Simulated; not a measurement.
# The cost of calculations on C2H8BN

C2H8BN has 12 atoms, and is taken here as neutral and with spin multiplicity 1. A run at the CCSD(T)/def2-TZVPP level (236 basis functions) needed 10 min, on 2 threads of an Arm Neoverse V1.

Neighbour distances include: C–N 1.30 to 1.45 Å, B–C 1.55 Å, N–H 1.01 Å, C–H 1.09 Å. Single points, run with an electronic-structure code. Each one ran with 2 threads of an Arm Neoverse V1.

| Method | Basis | Energy (hartree) | Correlation energy (hartree) | HOMO–LUMO gap (eV) | Dipole (D) | Wall time | Notes |
| --- | --- | --- | --- | --- | --- | --- | --- |
| BLYP-D4 | def2-TZVPP (236 functions) | −160.58248 | – | 4.30 | – | 2.9 s |  |
| revPBE-D4 | def2-TZVPP (236 functions) | −160.62509 | – | 4.32 | – | 2.9 s |  |
| B97M-V | def2-TZVPP (236 functions) | −160.65046 | – | 4.82 | – | 12 s |  |
| r²SCAN-D4 | def2-TZVPP (236 functions) | −160.54816 | – | 4.75 | 6.47 | 6.0 s | also forces |
| HSE06-D4 | def2-TZVPP (236 functions) | −160.44015 | – | 5.68 | – | 3.7 s |  |
| PBE0-D4 | def2-TZVPP (236 functions) | −160.45065 | – | 6.46 | – | 3.4 s |  |
| r²SCANh-D4 | def2-TZVPP (236 functions) | −160.54107 | – | 5.55 | – | 6.0 s |  |
| PBE-QIDH | def2-TZVPP (236 functions) | −160.41764 | – | – | – | 7.0 s | 4 frozen orbitals |
| MP2 | def2-TZVPD (220 functions) | −160.19251 | −0.65638 | – | – | 12 s | 4 frozen orbitals; also forces |
| RPA@PBE | def2-TZVPP (236 functions) | −160.65188 | −1.16090 | – | – | 7.5 s | 4 frozen orbitals |
| CCSD(T) | def2-TZVPP (236 functions) | −160.28729 | −0.74893 | – | – | 10 min | 4 frozen orbitals |

At the same numerical settings on the same kind of machine, PBE-QIDH/def2-TZVPP took about 2.4 times as long as BLYP-D4/def2-TZVPP, RPA@PBE/def2-TZVPP about 2.6 times and CCSD(T)/def2-TZVPP about 210 times. No ratio to BLYP-D4/def2-TZVPP is drawn for r²SCAN-D4/def2-TZVPP or MP2/def2-TZVPD, since the runs differ in settings.

The CCSD(T)/def2-TZVPP run was launched with `dft run in.yaml --threads 2 --pin off --events-out ev --progress --plain --max-ram 4352MiB`.

Each time is the wall time of a single run on a host shared with other jobs, which makes it rough. The times of the program are those of a development build of December 2026. Unless noted, its times include a search for a lower state from other starts. The results hold for the settings shown, and need not be converged.
